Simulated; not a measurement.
# CHGeMgS at 2 levels of theory: results, times and hardware

CHGeMgS (SMILES [CH]1=[Ge]2[S][Mg-]12) has 5 atoms, and is taken here with a charge of −1 and with spin multiplicity 3, which need not be its ground state. A run at the PBE0/def2-TZVPD level (181 basis functions) took 2.4 min, on 2 threads of an Intel Xeon at 2.5 GHz (Skylake/Cascade Lake).

Neighbour distances include: Ge–S 2.35 Å, Mg–Ge 2.76 Å, Ge–C 1.86 Å, Mg–S 2.35 Å. Single point, computed with an electronic-structure code. Settings: def2-TZVPD (181 functions); unrestricted. PBE0 took 2.4 min on 2 threads of an Intel Xeon at 2.5 GHz (Skylake/Cascade Lake). Result: energy −2713.46957 hartree.

Another geometry was used too. Neighbour distances include: Ge–S 2.28 Å, Mg–Ge 2.98 Å, Ge–C 1.85 Å, Mg–S 2.41 Å. Single point, run with an electronic-structure code. Settings: def2-SVPD (114 functions); unrestricted; no search from other starts. r²SCAN-D4 took 12 s on 2 threads of an Intel Xeon at 2.5 GHz (Skylake/Cascade Lake). Result: energy −2713.44881 hartree.

The PBE0/def2-TZVPD run was launched with `dft run input.yaml --threads 2 --pin off --max-ram 4350MiB --events-out events.jsonl --progress --plain --runs-dir runs`.

Times are wall-clock times, each measured once on a host shared with other jobs, which makes it rough. The times of the program are those of a development build of December 2026. Unless noted, its times include a search for a lower state from other starts. The results hold for the settings shown, and need not be converged.
